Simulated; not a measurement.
# Ga65P63: results and run times by method

The system is a supercell of composition Ga65P63 with a charge of −2 per cell. A run at the HSE06 level (128 atoms, 1×1×1 shifted k mesh) finished in 1.9 min, on one NVIDIA H100 GPU and 4 threads of an AMD EPYC 7R13 (Zen 3), building on an earlier run. Every run below took under five minutes.

Cell: 128 atoms, edges of 15.420 Å, angles of 60°, 20.25 Å³ per atom. Single points with forces, computed with an electronic-structure code. Settings: no spin polarisation. Each run used one NVIDIA H100 GPU and 4 threads of an AMD EPYC 7R13 (Zen 3).

| Method | Basis | k mesh | Gap (eV) | Largest force (eV/Å) | Wall time | Notes |
| --- | --- | --- | --- | --- | --- | --- |
| PBE | PAW (an earlier set), 420 eV | 2×2×2 shifted | 1.09 | 0.072 | 45 s | started from an earlier run; also populations and analysis of states |
| r²SCAN | PAW (an earlier set), 500 eV | 2×2×2 shifted | 1.31 | 0.053 | 20 s |  |
| HSE06 | PAW (an earlier set), 420 eV | 1×1×1 shifted | 1.66 | 0.072 | 1.9 min | started from an earlier run; also populations and analysis of states |

No ratio to PBE is drawn for r²SCAN or HSE06, since the runs differ in settings.

Times are wall-clock times, each measured once on a host shared with other jobs, which makes it rough. Other jobs may have used the GPU too. The times of the program are those of a development build of December 2026. Gaps lie between the cell's highest filled and lowest empty level on the k mesh. The results hold for the settings shown, and need not be converged.
